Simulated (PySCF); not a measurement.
# What BP86 and B3LYP cost for C5H4F2OSe

C5H4F2OSe (SMILES Cc1c(O)[se]c(F)c1F) has 13 atoms, and is taken here as neutral and with spin multiplicity 1. An NMR calculation at the B3LYP/pcSseg-1 level (197 basis functions) needed 34 s in PySCF, on 1 thread of an Arm Neoverse V2.

Neighbour distances include: C–Se 1.87 to 1.88 Å, C–F 1.33 to 1.34 Å, C–O 1.35 Å, C–C 1.35 to 1.50 Å. NMR calculations, computed with PySCF 2.14.0 (with in-house routines). Settings: pcSseg-1 (197 functions); density fitting. Each one ran with 1 thread of an Arm Neoverse V2.
- BP86 (continuum solvent, methanol): 20 s; mean C shielding 68.3 ppm, mean H shielding 28.67 ppm, HOMO–LUMO gap 3.57 eV
- B3LYP (continuum solvent, acetonitrile; also field gradients and fields on a grid): 34 s; mean C shielding 65.1 ppm, mean H shielding 28.76 ppm, HOMO–LUMO gap 5.27 eV

No cost ratio is given, since the runs differ in settings.

Times are wall-clock times, each measured once on a shared host, where other jobs can slow it. The results hold for the settings shown, and need not be converged.
